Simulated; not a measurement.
How long does CCSD(T) take for C2H5F2InO?

C2H5F2InO (SMILES CC[O][In]([F])[F]) has 11 atoms, and is taken here as neutral and with spin multiplicity 1. A run at the CCSD(T)/def2-TZVPP level (275 basis functions) needed 9.4 min, on 4 threads of an Arm Neoverse V2. Every run below took under ten minutes.

Neighbour distances include: In–F 1.93 to 1.94 Å, In–O 1.96 Å, C–O 1.42 Å, C–C 1.51 Å. Single points, computed with an electronic-structure code. Settings: core potential. Each run used 4 threads of an Arm Neoverse V2.

Method     Basis                       Energy (hartree)  Correlation energy (hartree)  HOMO–LUMO gap (eV)  Dipole (D)  Wall time  Notes
LDA        def2-TZVPP (275 functions)  −541.61500        –                             3.18                –           1.6 s
revPBE-D4  def2-TZVPP (275 functions)  −544.43820        –                             3.40                –           2.5 s
B97M-V     def2-TZVPP (275 functions)  −544.39275        –                             3.83                –           13 s
r²SCAN-D4  def2-TZVPP (275 functions)  −544.39094        –                             3.85                3.05        6.5 s      also forces
HSE06-D4   def2-TZVPP (275 functions)  −544.10058        –                             5.01                –           4.3 s
LC-ωPBE    def2-TZVPP (275 functions)  −544.31656        –                             10.89               –           3.1 s
PBE0-D4    def2-TZVPP (275 functions)  −544.11844        –                             5.79                –           4.0 s
B2PLYP     def2-TZVPP (275 functions)  −544.04475        –                             –                   –           8.0 s      9 frozen orbitals
MP2        def2-QZVPP (517 functions)  −543.47919        −1.65180                      –                   –           26 s       9 frozen orbitals
RPA@PBE    def2-TZVPP (275 functions)  −543.79668        −2.08584                      –                   –           8.5 s      9 frozen orbitals
CCSD(T)    def2-TZVPP (275 functions)  −543.23808        −1.43037                      –                   –           9.4 min    9 frozen orbitals

At the same numerical settings on the same kind of machine, B2PLYP/def2-TZVPP took about 5.0 times as long as LDA/def2-TZVPP, RPA@PBE/def2-TZVPP about 5.3 times and CCSD(T)/def2-TZVPP about 350 times. No ratio to LDA/def2-TZVPP is drawn for r²SCAN-D4/def2-TZVPP or MP2/def2-QZVPP, since the runs differ in settings.

The CCSD(T)/def2-TZVPP run was launched with:
    dft run in.yaml --threads 4 --pin off --events-out ev --progress --plain --max-ram 11315MiB

Each time is the wall time of a single run on a shared host, where other jobs can slow it. The times of the program are those of a development build of December 2026. Unless noted, its times include a search for a lower state from other starts. The results hold for the settings shown, and need not be converged.
